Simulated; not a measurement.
# Ti2B at 2 levels of theory: results, times and hardware

The system is a crystal of composition Ti2B. A relaxation of cell and atoms at the r²SCAN level (3 atoms, 14×14×14 k mesh) took 2.7 min, on 1 thread of an Arm Neoverse V2. Every run below took under five minutes.

Starting cell: 3 atoms, space group R-3m, edges of 4.974 Å, angles of 35.5°, 12.39 Å³ per atom. Relaxation of cell and atoms, computed with an electronic-structure code. Further output: fields on a grid. Settings: plane waves to 500 eV with PAW; a 14×14×14 k mesh; no spin polarisation. r²SCAN took 2.7 min on 1 thread of an Arm Neoverse V2. Result: relaxed volume 14.24 Å³/atom, no gap.

Starting cell: 3 atoms, space group R-3m, edges of 5.610 Å, angles of 32.6°, 15.17 Å³ per atom. Relaxation of cell and atoms, computed with an electronic-structure code. Further output: fields on a grid. Settings: plane waves to 420 eV with PAW; an 18×18×18 k mesh; no spin polarisation. PBE took 86 s on 1 thread of an Arm Neoverse V2. Result: relaxed volume 15.22 Å³/atom, no gap.

The r²SCAN run was launched with `dft run input.yaml --threads 1 --pin off --max-ram 3072MiB --backend cpu --events-out ev --progress --plain --runs-dir out`.

Times are wall-clock times, each measured once on a host shared with other jobs, which makes it rough. The times of the program are those of a development build of December 2026. Results belong to these settings; their convergence is not shown here.
